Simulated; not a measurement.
How long does r²SCAN take for C5P?

The system is a crystal of composition C5P. A run at the r²SCAN level (12 atoms, 12×12×4 k mesh) took 48 s, on 1 thread of an Arm Neoverse V1. Every run below took under a minute.

Cell: 12 atoms, space group P-31m, edges of 4.525, 4.525 and 7.908 Å, angles of 90°, 90° and 120°, 11.69 Å³ per atom. Single points with forces and stress, run with an electronic-structure code. Settings: no spin polarisation. Hardware for each run: 1 thread of an Arm Neoverse V1.

Method  Basis        k mesh   Gap (eV)  Pressure (GPa)  Largest force (eV/Å)  Wall time
PBE     PAW, 420 eV  6×6×4    none      0.0             0.115                 8.4 s
r²SCAN  PAW, 500 eV  12×12×4  none      −3.1            0.110                 48 s

No ratio is drawn from the two times, since the runs differ in settings.

The r²SCAN run was launched with:
    dft run input.yaml --threads 1 --pin off --max-ram 2560MiB --backend cpu --events-out ev --progress --plain --runs-dir out

Each time is the wall time of a single run on a shared host, where other jobs can slow it. The times of the program are those of a development build of December 2026. The results hold for the settings shown, and need not be converged.
